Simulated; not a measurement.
GaSiH4OCl at 12 levels of theory: results, times and hardware

GaSiH4OCl has 8 atoms, and is taken here as neutral and with spin multiplicity 1. A run at the CCSD(T)/def2-TZVPP level (219 basis functions) needed 23 s, on 4 threads of an Intel Xeon 6975P-C (Granite Rapids).

Neighbour distances include: Ga–Cl 2.13 Å, Ga–Si 2.30 Å, Ga–O 1.95 Å, Si–O 1.62 Å. No bond of normal length joins GaSiH2OCl and H2, which come within 2.50 Å. Single points, run with an electronic-structure code. Each one ran with 4 threads of an Intel Xeon 6975P-C (Granite Rapids).

Method     Basis                       Energy (hartree)  Correlation energy (hartree)  HOMO–LUMO gap (eV)  Wall time  Notes
BLYP-D4    def2-TZVPP (219 functions)  −2752.34682       –                             –                   0.95 s
PBE-D4     def2-TZVPP (219 functions)  −2751.57384       –                             –                   0.95 s
B97M-V     def2-TZVPP (219 functions)  −2751.69391       –                             –                   3.5 s
r²SCAN-D4  def2-TZVPP (219 functions)  −2752.17900       –                             –                   1.7 s
HF         STO-3G (45 functions)       −2717.21290       –                             –                   0.15 s
B3LYP-D4   def2-TZVPP (219 functions)  −2752.38084       –                             –                   1.4 s
PBE0-D4    def2-TZVPP (219 functions)  −2751.67238       –                             4.85                1.6 s
ωB97M-V    def2-TZVPP (219 functions)  −2752.09998       –                             –                   3.4 s
B2PLYP     def2-TZVPP (219 functions)  −2751.61542       –                             –                   2.4 s      20 frozen orbitals
MP2        def2-QZVPP (406 functions)  −2750.12621       −1.09235                      –                   10 s       20 frozen orbitals
RPA@PBE    def2-TZVPP (219 functions)  −2750.18265       −1.29271                      –                   2.3 s      20 frozen orbitals
CCSD(T)    def2-TZVPP (219 functions)  −2749.82686       −0.85913                      –                   23 s       20 frozen orbitals

With matching settings and hardware, B2PLYP/def2-TZVPP took about 0.68 times as long as B97M-V/def2-TZVPP, RPA@PBE/def2-TZVPP about 0.64 times and CCSD(T)/def2-TZVPP about 6.5 times. A ratio under one can come from fewer iterations or a quieter host. No ratio to B97M-V/def2-TZVPP is drawn for MP2/def2-QZVPP, since the runs differ in settings.

The CCSD(T)/def2-TZVPP run was launched with:
    dft run in.yaml --threads 4 --pin off --events-out ev --progress --plain --max-ram 9574MiB

Times are wall-clock times, each measured once on a shared host, where other jobs can slow it. The times of the program are those of a development build of December 2026. Unless noted, its times include a search for a lower state from other starts. Results belong to these settings; their convergence is not shown here.
